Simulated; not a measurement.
# InGa7As8: results and run times by method

The system is a periodic cell of composition InGa7As8. A run at the HSE06 level (64 atoms, 1×1×1 shifted k mesh) took 41 s, on one NVIDIA GB200 GPU and 8 threads of an Arm Neoverse V2. Every run below took under a minute.

Cell: 64 atoms, space group P1, edges of 11.425 Å, angles of 90°, 23.30 Å³ per atom. Single point with forces, populations and analysis of states, computed with an electronic-structure code. Settings: plane waves to 420 eV with PAW; a 1×1×1 shifted k mesh; no spin polarisation; symmetry off. HSE06 took 41 s on one NVIDIA GB200 GPU and 8 threads of an Arm Neoverse V2. Result: largest force 0.060 eV/Å.

At one k point in this cell, the results of HSE06 may be off.

Starting cell: 64 atoms, space group P1, edges of 11.423 Å, angles of 90°, 23.29 Å³ per atom. Relaxation of the atoms and part of the cell, computed with an electronic-structure code. Further output: populations. Settings: plane waves to 420 eV with PAW; a 1×1×1 shifted k mesh; no spin polarisation; symmetry off. PBEsol took 5.2 s on one NVIDIA GB200 GPU and 8 threads of an Arm Neoverse V2. Result: relaxed volume 23.30 Å³/atom, gap 1.18 eV.

The HSE06 run was launched with `dft run in.yaml --threads 8 --pin off --max-ram 118750MiB --runs-dir r --events-out ev --progress --plain --backend cuda --devices 0, --max-vram 170GiB`.

Times are wall-clock times, each measured once on a host shared with other jobs, which makes it rough. Other jobs may have used the GPU too. The times of the program are those of a development build of December 2026. Gaps are read on the k mesh, which can miss the band edges. The results hold for the settings shown, and need not be converged.
